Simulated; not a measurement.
Sr2Se at 10 levels of theory: results, times and hardware

Sr2Se has 3 atoms, and is taken here with a charge of +1 and with spin multiplicity 2. A run at the CCSD(T)/def2-TZVPP level (128 basis functions) finished in 22 s, on 4 threads of an Arm Neoverse V2, building on an earlier run.

Neighbour distances: Sr–Se 2.74 Å. Single points, computed with an electronic-structure code. Settings: unrestricted; no search from other starts; core potential; started from an earlier run. Hardware for each run: 4 threads of an Arm Neoverse V2.

Method     Basis                       Energy (hartree)  Correlation energy (hartree)  Wall time  Notes
PBE-D4     def2-TZVP (114 functions)   −2462.52157       –                             2.0 s      also forces
B97M-V     def2-TZVP (114 functions)   −2462.47744       –                             8.0 s
r²SCAN-D4  def2-TZVP (114 functions)   −2462.89282       –                             4.8 s
HF         def2-TZVP (114 functions)   −2460.49459       –                             0.90 s
B3LYP-D4   def2-TZVP (114 functions)   −2462.94474       –                             2.8 s
LC-ωPBE    def2-TZVP (114 functions)   −2462.56844       –                             2.7 s
ωB97X-V    def2-TZVP (114 functions)   −2462.60956       –                             9.0 s
MP2        def2-TZVP (114 functions)   −2461.06472       −0.57014                      1.1 s      9 frozen orbitals
RPA@PBE    def2-TZVP (114 functions)   −2461.33032       −0.87562                      2.7 s      9 frozen orbitals
CCSD(T)    def2-TZVPP (128 functions)  −2461.19914       −0.70369                      22 s       9 frozen orbitals

No ratio to PBE-D4/def2-TZVP is drawn for the higher levels, since the runs differ in settings. The T1 diagnostic reaches 0.056, so coupled cluster is less dependable here than usual.

The CCSD(T)/def2-TZVPP run was launched with:
    dft run in.yaml --threads 4 --pin off --events-out ev --progress --plain --max-ram 3916MiB

Each time is the wall time of a single run on a host shared with other jobs, which makes it rough. The program was a development build of December 2026, and later builds may differ in speed. Results belong to these settings; their convergence is not shown here.
